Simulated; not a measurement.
What r²SCAN and CCSD(T) cost for GaSnHOCl2

GaSnHOCl2 has 6 atoms, and is taken here as neutral and with spin multiplicity 1. A run at the CCSD(T)/def2-SVP level (113 basis functions) took 13 s, on 2 threads of an Intel Xeon 6975P-C (Granite Rapids).

Neighbour distances include: Sn–Cl 2.51 to 2.54 Å, Sn–O 2.18 Å, Ga–Cl 2.76 Å, Ga–O 2.10 Å. Single points, computed with an electronic-structure code. Settings: core potential. Each one ran with 2 threads of an Intel Xeon 6975P-C (Granite Rapids).

Method   Basis                       Energy (hartree)  Correlation energy (hartree)  HOMO–LUMO gap (eV)  Dipole (D)  Wall time  Notes
PBE0     def2-TZVPD (251 functions)  −3135.00815       –                             5.28                3.30        14 s       also forces
MP2      def2-TZVPP (227 functions)  −3132.43271       −1.14051                      –                   –           9.3 s      24 frozen orbitals
CCSD(T)  def2-SVP (113 functions)    −3131.42198       −0.79213                      –                   –           13 s       24 frozen orbitals

No ratio to PBE0/def2-TZVPD is drawn for MP2/def2-TZVPP or CCSD(T)/def2-SVP, since the runs differ in settings.

Another geometry was used too. Neighbour distances include: Sn–Cl 2.36 to 2.51 Å, Sn–O 2.42 Å, Ga–Cl 2.62 Å, Ga–O 2.03 Å. Single point, computed with an electronic-structure code. Settings: def2-SVP (113 functions); no search from other starts; core potential. r²SCAN-D4 took 1.1 s on 2 threads of an Intel Xeon 6975P-C (Granite Rapids). Result: energy −3134.94733 hartree, HOMO–LUMO gap 3.81 eV.

The CCSD(T)/def2-SVP run was launched with:
    dft run input.yaml --threads 2 --pin off --max-ram 4350MiB --events-out events.jsonl --progress --plain --runs-dir runs

Times are wall-clock times, each measured once on a shared host, where other jobs can slow it. The times of the program are those of a development build of December 2026. Unless noted, its times include a search for a lower state from other starts. Results belong to these settings; their convergence is not shown here.
